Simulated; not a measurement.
What HF and r²SCAN cost for C2H2AlFMg

C2H2AlFMg has 7 atoms, and is taken here as neutral and with spin multiplicity 1. A run at the r²SCAN-D4/def2-SVP level (88 basis functions) took 6.0 s, on 1 thread of an AMD EPYC (Zen 3). Every run below took under ten seconds.

Neighbour distances include: Mg–Al 2.46 Å, Al–F 1.67 Å, Al–C 1.99 Å, C–C 1.21 Å. Single points, computed with an electronic-structure code. Each one ran with 1 thread of an AMD EPYC (Zen 3).

Method     Basis                    Energy (hartree)  Wall time  Notes
r²SCAN-D4  def2-SVP (88 functions)  −619.31749        6.0 s      no search from other starts
HF         STO-3G (35 functions)    −610.04589        0.77 s

No cost ratio is given, since the runs differ in settings.

The r²SCAN-D4/def2-SVP run was launched with:
    dft run input.yaml --threads 1 --pin off --max-ram 2610MiB --events-out events.jsonl --progress --plain --runs-dir runs

Each time is the wall time of a single run on a shared host, where other jobs can slow it. The program was a development build of December 2026, and later builds may differ in speed. Unless noted, its times include a search for a lower state from other starts. The results hold for the settings shown, and need not be converged.
